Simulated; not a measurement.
Timings for C2H8OSi2: LDA, CCSD(T) and more

C2H8OSi2 (SMILES [SiH3][SiH]1COC1) has 13 atoms, and is taken here as neutral and with spin multiplicity 1. A run at the CCSD(T)/def2-TZVPP level (289 basis functions) needed 4.2 min, on 4 threads of an Arm Neoverse V1.

Neighbour distances include: Si–Si 2.34 Å, Si–C 1.90 Å, C–O 1.44 Å, Si–H 1.49 Å. Single points, computed with an electronic-structure code. Hardware for each run: 4 threads of an Arm Neoverse V1.

Method        Basis                       Energy (hartree)  Correlation energy (hartree)  HOMO–LUMO gap (eV)  Dipole (D)  Wall time  Notes
LDA           def2-TZVPP (289 functions)  −731.63467        –                             4.21                –           1.7 s
revPBE-D4     def2-TZVPP (289 functions)  −735.12431        –                             4.33                –           2.7 s
B97M-V        def2-TZVPP (289 functions)  −735.09121        –                             4.83                –           12 s
r²SCAN-D4     def2-TZVPP (289 functions)  −735.12149        –                             4.80                1.24        6.0 s      also forces
CAM-B3LYP-D4  def2-TZVPP (289 functions)  −735.20823        –                             8.94                –           4.6 s
HSE06-D4      def2-TZVPP (289 functions)  −734.82498        –                             5.79                –           4.3 s
PBE0-D4       def2-TZVPP (289 functions)  −734.84727        –                             6.56                –           3.9 s
PBE-QIDH      def2-TZVPP (289 functions)  −734.64267        –                             –                   –           7.5 s      13 frozen orbitals
MP2           def2-QZVPP (551 functions)  −734.04970        −0.87925                      –                   –           32 s       13 frozen orbitals
RPA@PBE       def2-TZVPP (289 functions)  −734.49326        −1.41553                      –                   –           7.0 s      13 frozen orbitals
CCSD(T)       def2-TZVPP (289 functions)  −734.05945        −0.91405                      –                   –           4.2 min    13 frozen orbitals

On like hardware and at like settings, PBE-QIDH/def2-TZVPP took about 4.4 times as long as LDA/def2-TZVPP, RPA@PBE/def2-TZVPP about 4.1 times and CCSD(T)/def2-TZVPP about 150 times. No ratio to LDA/def2-TZVPP is drawn for r²SCAN-D4/def2-TZVPP or MP2/def2-QZVPP, since the runs differ in settings.

The CCSD(T)/def2-TZVPP run was launched with:
    dft run in.yaml --threads 4 --pin off --events-out ev --progress --plain --max-ram 10444MiB

Times are wall-clock times, each measured once on a host shared with other jobs, which makes it rough. The times of the program are those of a development build of December 2026. Unless noted, its times include a search for a lower state from other starts. Results belong to these settings; their convergence is not shown here.
